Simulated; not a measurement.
# What PBE and PBE0 cost for C10H24HfO6

C10H24HfO6 has 41 atoms, and is taken here with a charge of +1 and with spin multiplicity 2. A run at the PBE0-D4/def2-TZVP level (680 basis functions) took 20 s, on one NVIDIA H100 GPU and 2 threads of an AMD EPYC 7R13 (Zen 3). Every run below took under a minute.

Neighbour distances include: Hf–O 1.94 to 2.46 Å, Hf–C 3.04 to 3.06 Å, C–O 1.39 to 1.44 Å, C–C 1.53 Å. Single points, run with an electronic-structure code. Settings: def2-TZVP (680 functions); unrestricted; no search from other starts; density fitting; core potential. Each run used one NVIDIA H100 GPU and 2 threads of an AMD EPYC 7R13 (Zen 3).
- PBE-D4 (started from an earlier run): 11 s; energy −894.18529 hartree
- PBE0-D4: 20 s; energy −894.17756 hartree
- r²SCANh-D4 (started from an earlier run): 18 s; energy −894.65194 hartree

No ratio to PBE-D4 is drawn for PBE0-D4 or r²SCANh-D4, because of different settings or a start from an earlier run.

The PBE0-D4 run was launched with `dft run in.yaml --threads 2 --pin off --events-out ev --progress --plain --max-ram 20480MiB --backend cuda --devices 0, --max-vram 18GiB`.

Times are wall-clock times, each measured once on a shared host, where other jobs can slow it. Other jobs may have used the GPU too. The program was a development build of December 2026, and later builds may differ in speed. The results hold for the settings shown, and need not be converged.
